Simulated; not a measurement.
# How long does RPA@PBE take for C10H8Br2MnN2?

C10H8Br2MnN2 has 23 atoms, and is taken here as neutral and with spin multiplicity 6, which need not be its ground state. A run at the RPA@PBE/def2-TZVP level (561 basis functions) finished in 15 s, on one NVIDIA H100 GPU and 2 threads of an AMD EPYC 7R13 (Zen 3), building on an earlier run.

Neighbour distances include: Mn–Br 2.39 Å, Mn–N 2.17 Å, C–N 1.35 to 1.36 Å, C–C 1.40 to 1.48 Å. Single points, run with an electronic-structure code. Settings: def2-TZVP (561 functions); unrestricted; no search from other starts; started from an earlier run. Hardware for each run: one NVIDIA H100 GPU and 2 threads of an AMD EPYC 7R13 (Zen 3).
- PBE-D4 (density fitting): 7.0 s; energy −6793.48323 hartree
- r²SCAN-D4 (density fitting; also forces): 10 s; energy −6794.77198 hartree, dipole 11.90 D
- HF (density fitting): 8.5 s; energy −6787.29568 hartree
- PBE0-D4 (density fitting; also forces): 11 s; energy −6793.71533 hartree, dipole 12.51 D
- MP2 (35 frozen orbitals): 12 s; energy −6790.09772 hartree, correlation energy −2.80158 hartree
- RPA@PBE (35 frozen orbitals): 15 s; energy −6791.46321 hartree, correlation energy −4.41582 hartree

No ratio to PBE-D4 is drawn for the higher levels, since the runs differ in settings. ⟨S²⟩ of the unrestricted determinant reaches 9.42, against 8.75 for a pure spin state.

The RPA@PBE run was launched with `dft run in.yaml --threads 2 --pin off --events-out ev --progress --plain --max-ram 32768MiB --backend cuda --devices 0, --max-vram 18GiB`.

Each time is the wall time of a single run on a shared host, where other jobs can slow it. Other jobs may have used the GPU too. The program was a development build of December 2026, and later builds may differ in speed. Results belong to these settings; their convergence is not shown here.
